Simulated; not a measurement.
# Ge3Si4 at 2 levels of theory: results, times and hardware

Ge3Si4 has 7 atoms, and is taken here with a charge of +1 and with spin multiplicity 2. A run at the PBE0-D4/def2-TZVP level (292 basis functions) needed 49 s, on 4 threads of an Arm Neoverse V2. Every run below took under a minute.

Neighbour distances: Ge–Si 2.43 to 2.75 Å, Si–Si 2.52 to 2.56 Å. Single points, run with an electronic-structure code. Settings: def2-TZVP (292 functions); unrestricted; no search from other starts. Each run used 4 threads of an Arm Neoverse V2.
- PBE-D4 (started from an earlier run): 14 s; energy −7387.33652 hartree
- PBE0-D4: 49 s; energy −7387.56322 hartree

No cost ratio is given, since the runs differ in settings.

The PBE0-D4 run was launched with `dft run in.yaml --threads 4 --pin off --events-out ev --progress --plain --max-ram 4787MiB`.

Each time is the wall time of a single run on a host shared with other jobs, which makes it rough. The program was a development build of December 2026, and later builds may differ in speed. Results belong to these settings; their convergence is not shown here.
